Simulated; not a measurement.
# What PBE and CCSD(T) cost for Mo5

Mo5 has 5 atoms, and is taken here as neutral and with spin multiplicity 1. A run at the CCSD(T)/def2-SVP level (155 basis functions) needed 4.8 min, on 4 threads of an Arm Neoverse V1, building on an earlier run. Every run below took under ten minutes.

Neighbour distances: Mo–Mo 2.24 to 3.60 Å. Single points, computed with an electronic-structure code. Settings: def2-TZVP (200 functions); no search from other starts; core potential; started from an earlier run. Each one ran with 4 threads of an Arm Neoverse V1.

| Method | Energy (hartree) | Correlation energy (hartree) | HOMO–LUMO gap (eV) | Dipole (D) | Wall time | Notes |
| --- | --- | --- | --- | --- | --- | --- |
| PBE-D4 | −341.17949 | – | 0.42 | 0.37 | 5.5 s | also forces |
| r²SCAN-D4 | −341.12877 | – | 0.60 | – | 11 s |  |
| CAM-B3LYP-D4 | −340.55460 | – | 3.48 | – | 14 s |  |
| PBE0-D4 | −340.85054 | – | 1.76 | – | 9.0 s |  |
| r²SCANh-D4 | −340.98627 | – | 1.10 | – | 12 s |  |
| MP2 | −339.98799 | −2.89660 | – | – | 25 s | no frozen orbitals |
| RPA@PBE | −340.25878 | −3.27843 | – | – | 12 s | no frozen orbitals |

No ratio to PBE-D4 is drawn for the higher levels, since the runs differ in settings.

Another geometry was used too. Neighbour distances: Mo–Mo 2.31 to 3.31 Å. Single points, computed with an electronic-structure code. Settings: no search from other starts; core potential; started from an earlier run. Each one ran with 4 threads of an Arm Neoverse V1.

| Method | Basis | Energy (hartree) | Correlation energy (hartree) | HOMO–LUMO gap (eV) | Wall time | Notes |
| --- | --- | --- | --- | --- | --- | --- |
| PBE-D4 | def2-TZVP (200 functions) | −341.17303 | – | 0.58 | 5.5 s | also forces |
| CCSD(T) | def2-SVP (155 functions) | −339.16161 | −2.17493 | – | 4.8 min | no frozen orbitals |

No cost ratio is given, since the runs differ in settings. The T1 diagnostic reaches 0.084, so coupled cluster is less dependable here than usual.

The CCSD(T)/def2-SVP run was launched with `dft run in.yaml --threads 4 --pin off --events-out ev --progress --plain --max-ram 4787MiB`.

Each time is the wall time of a single run on a shared host, where other jobs can slow it. The program was a development build of December 2026, and later builds may differ in speed. Results belong to these settings; their convergence is not shown here.
